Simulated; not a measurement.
# The cost of calculations on ZrTaC2

The system is a crystal of composition ZrTaC2. A run at the HSE06 level (4 atoms, 6×6×6 k mesh) took 2.0 min, on one NVIDIA H100 GPU and 2 threads of an AMD EPYC 7R13 (Zen 3).

Cell: 4 atoms, space group R-3m, edges of 5.625 Å, angles of 33.4°, 12.01 Å³ per atom. Single points with forces and stress, computed with an electronic-structure code. Settings: a 6×6×6 k mesh; no spin polarisation.

| Method | Basis | Gap (eV) | Pressure (GPa) | Largest force (eV/Å) | Wall time | Hardware | Notes |
| --- | --- | --- | --- | --- | --- | --- | --- |
| PBE | PAW, 420 eV | none | 0.6 | 0.042 | 1.6 s | 1 thread, Arm Neoverse V2 |  |
| r²SCAN | PAW, 500 eV | none | −0.5 | 0.035 | 4.5 s | 2 threads, Arm Neoverse V1 | also fields on a grid |
| HSE06 | PAW, 420 eV | none | −3.8 | 0.032 | 2.0 min | 1 × NVIDIA H100 + 2 threads, AMD EPYC 7R13 (Zen 3) | also bands on a path and fields on a grid |
| PBE0 | PAW, 420 eV | none | −3.9 | 0.044 | 35 s | 1 × NVIDIA H100 + 2 threads, AMD EPYC 7R13 (Zen 3) | also fields on a grid |

No ratio to PBE is drawn for r²SCAN, HSE06 or PBE0, since the runs differ in hardware and settings.

The starting cell is the same as above. Relaxations of cell and atoms, computed with an electronic-structure code. Further output: fields on a grid. Settings: plane waves to 420 eV with PAW; no spin polarisation.

| Method | k mesh | Relaxed volume (Å³/atom) | Gap (eV) | Wall time | Hardware |
| --- | --- | --- | --- | --- | --- |
| PBE | 18×18×18 | 12.03 | none | 2.3 min | 1 thread, Arm Neoverse V2 |
| HSE06 | 6×6×6 | 11.85 | none | 2.5 min | 1 × NVIDIA H100 + 2 threads, AMD EPYC 7R13 (Zen 3) |

No cost ratio is given, since the runs differ in hardware and settings.

Starting cell: 4 atoms, space group R-3m, edges of 5.628 Å, angles of 33.4°, 12.01 Å³ per atom. Relaxations at fixed volume, run with an electronic-structure code. Settings: an 8×8×8 k mesh; no spin polarisation. Hardware for each run: 4 threads of an Arm Neoverse V2.

| Method | Basis | Gap (eV) | Wall time |
| --- | --- | --- | --- |
| LDA | PAW, 420 eV | none | 4.8 s |
| r²SCAN+rVV10 | PAW, 500 eV | none | 12 s |

No ratio is drawn from the two times, since the runs differ in settings.

The r²SCAN+rVV10 run was launched with `dft run input.yaml --threads 4 --pin off --max-ram 8192MiB --backend cpu --events-out ev --progress --plain --runs-dir out`.

Each time is the wall time of a single run on a host shared with other jobs, which makes it rough. Other jobs may have used the GPU too. The program was a development build of December 2026, and later builds may differ in speed. The results hold for the settings shown, and need not be converged.
